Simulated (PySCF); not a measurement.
C4H6ClFO at 2 levels of theory: results, times and hardware

C4H6ClFO (SMILES CC1OC(F)C1Cl) has 13 atoms, and is taken here as neutral and with spin multiplicity 1. An NMR calculation at the PBE0/cc-pVDZ level (132 basis functions) needed 23 s in PySCF, on 1 thread of an Intel Xeon Platinum 8259CL (Cascade Lake).

Neighbour distances include: C–Cl 1.76 Å, C–F 1.35 Å, C–O 1.39 to 1.44 Å, C–C 1.50 to 1.53 Å. NMR calculations, computed with PySCF 2.14.0 (with in-house routines). Settings: density fitting. Each run used 1 thread of an Intel Xeon Platinum 8259CL (Cascade Lake).

Method   Basis                     Mean C shielding (ppm)  Mean H shielding (ppm)  HOMO–LUMO gap (eV)  Wall time  Notes
PBE0     cc-pVDZ (132 functions)   127.9                   28.49                   8.88                23 s
ωB97X-D  pcSseg-1 (156 functions)  113.8                   28.28                   12.65               27 s       continuum solvent, chloroform

No ratio is drawn from the two times, since the runs differ in settings.

Each time is the wall time of a single run on a host shared with other jobs, which makes it rough. The results hold for the settings shown, and need not be converged.
